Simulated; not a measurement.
# The cost of calculations on C6H5NO

C6H5NO (SMILES C#Cc1coc(N)c1) has 13 atoms, and is taken here as neutral and with spin multiplicity 1. A run at the CCSD(T)/def2-SVP level (137 basis functions) took 1.9 min, on 2 threads of an AMD EPYC (Zen 3). Every run below took under five minutes.

Neighbour distances include: C–O 1.36 to 1.37 Å, C–N 1.38 Å, C–C 1.22 to 1.45 Å, N–H 1.01 to 1.02 Å. Single points, computed with an electronic-structure code. Each one ran with 2 threads of an AMD EPYC (Zen 3).

| Method | Basis | Energy (hartree) | Correlation energy (hartree) | Wall time | Notes |
| --- | --- | --- | --- | --- | --- |
| MP2 | def2-TZVPP (318 functions) | −360.83751 | −1.36495 | 40 s | 8 frozen orbitals |
| CCSD(T) | def2-SVP (137 functions) | −360.26148 | −1.19776 | 1.9 min | 8 frozen orbitals |

No ratio is drawn from the two times, since the runs differ in settings.

Another geometry was used too. Neighbour distances include: C–O 1.35 to 1.36 Å, C–N 1.38 Å, C–C 1.20 to 1.43 Å, N–H 1.01 Å. Single point, run with an electronic-structure code. Settings: def2-SVP (137 functions); no search from other starts. r²SCAN-D4 took 6.3 s on 2 threads of an AMD EPYC (Zen 3). Result: energy −361.06029 hartree, HOMO–LUMO gap 3.98 eV.

The CCSD(T)/def2-SVP run was launched with `dft run input.yaml --threads 2 --pin off --max-ram 5220MiB --events-out events.jsonl --progress --plain --runs-dir runs`.

Each time is the wall time of a single run on a host shared with other jobs, which makes it rough. The program was a development build of December 2026, and later builds may differ in speed. Unless noted, its times include a search for a lower state from other starts. Results belong to these settings; their convergence is not shown here.
